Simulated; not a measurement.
# N2H2O6 at 2 levels of theory: results, times and hardware

N2H2O6 (SMILES O=[N+]([O-])O.O=[N+]([O-])O) has 10 atoms, and is taken here as neutral and with spin multiplicity 1. A run at the HSE06/def2-TZVP level (260 basis functions) needed 22 s, on 1 thread of an Intel Xeon at 2.5 GHz (Skylake/Cascade Lake). Every run below took under a minute.

Neighbour distances: N–O 1.18 to 1.35 Å, O–H 0.99 Å. No bond of normal length joins NHO3 and NHO3, which come within 1.80 Å. Single points, run with an electronic-structure code. Settings: def2-TZVP (260 functions). Hardware for each run: 1 thread of an Intel Xeon at 2.5 GHz (Skylake/Cascade Lake).

| Method | Energy (hartree) | Wall time |
| --- | --- | --- |
| PBE-D4 | −561.51937 | 11 s |
| HSE06 | −561.43465 | 22 s |

No ratio is drawn from the two times, since the runs differ in settings.

The HSE06 run was launched with `dft run in.yaml --threads 1 --pin off --max-ram 2610MiB --events-out events.jsonl --progress --plain --runs-dir runs`.

Each time is the wall time of a single run on a shared host, where other jobs can slow it. The times of the program are those of a development build of December 2026. Unless noted, its times include a search for a lower state from other starts. Results belong to these settings; their convergence is not shown here.
